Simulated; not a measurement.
# PdSn4: results and run times by method

The system is a crystal of composition PdSn4. A relaxation of cell and atoms at the r²SCAN level (10 atoms, 6×6×6 k mesh) needed 3.1 min, on 8 threads of an Intel Xeon Platinum 8259CL (Cascade Lake). Every run below took under five minutes.

Starting cell: 10 atoms, space group Ccce, edges of 6.521, 6.687 and 6.687 Å, angles of 58.7°, 90° and 90°, 24.92 Å³ per atom. Relaxations of cell and atoms, computed with an electronic-structure code. Settings: a 6×6×6 k mesh; no spin polarisation. Each run used 8 threads of an Intel Xeon Platinum 8259CL (Cascade Lake).

| Method | Basis | Relaxed volume (Å³/atom) | Gap (eV) | Wall time | Notes |
| --- | --- | --- | --- | --- | --- |
| LDA | PAW, 420 eV | 22.93 | none | 89 s |  |
| PBEsol | PAW, 420 eV | 23.57 | none | 91 s |  |
| r²SCAN | PAW, 500 eV | 24.15 | none | 3.1 min | also fields on a grid |

No ratio to LDA is drawn for r²SCAN, since the runs differ in settings.

The r²SCAN run was launched with `dft run input.yaml --threads 8 --pin off --max-ram 22528MiB --backend cpu --events-out ev --progress --plain --runs-dir out`.

Each time is the wall time of a single run on a shared host, where other jobs can slow it. The program was a development build of December 2026, and later builds may differ in speed. The results hold for the settings shown, and need not be converged.
